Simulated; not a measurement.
# Timings for TaSiH2: PBE, CCSDT(Q) and more

TaSiH2 has 4 atoms, and is taken here as neutral and with spin multiplicity 8, which need not be its ground state. A run at the CCSDT(Q)/def2-SVP level (60 basis functions) took 91 s, on 1 thread of an Arm Neoverse V2. Every run below took under five minutes.

Neighbour distances: Ta–Si 2.50 Å, Si–H 1.50 Å. Single points, computed with an electronic-structure code. Settings: def2-SVP (60 functions); core potential. Each run used 1 thread of an Arm Neoverse V2.

| Method | Energy (hartree) | Correlation energy (hartree) | Wall time | Notes |
| --- | --- | --- | --- | --- |
| LDA | −345.96151 | – | 6.5 s | unrestricted |
| PBE | −347.15570 | – | 16 s | unrestricted |
| r²SCAN | −347.29481 | – | 35 s | unrestricted |
| HF | −346.15108 | – | 3.3 s | unrestricted |
| B3LYP | −347.30438 | – | 11 s | unrestricted |
| PBE0 | −347.14754 | – | 6.5 s | unrestricted |
| ωB97M-V | −347.14455 | – | 29 s | unrestricted |
| B2PLYP | −346.93533 | – | 7.0 s | 9 frozen orbitals; unrestricted |
| RPA@PBE | −346.42812 | −0.30351 | 22 s | 9 frozen orbitals; unrestricted |
| SC-NEVPT2(11,11) | −346.26387 | – | 36 s | frozen core; restricted open-shell |
| CCSD(T) | −346.30945 | −0.15836 | 27 s | 9 frozen orbitals; unrestricted |
| CCSDT(Q) | −346.31069 | −0.15961 | 91 s | 9 frozen orbitals; unrestricted |

No ratio to PBE is drawn for the higher levels, because of different settings or searches for a lower state. CCSDT(Q) lies 1.24 millihartree below CCSD(T).

The CCSDT(Q) run was launched with `dft run in.yaml --threads 1 --pin off --events-out ev --progress --plain --max-ram 2393MiB`.

Times are wall-clock times, each measured once on a shared host, where other jobs can slow it. The program was a development build of December 2026, and later builds may differ in speed. Unless noted, its times include a search for a lower state from other starts. The results hold for the settings shown, and need not be converged.
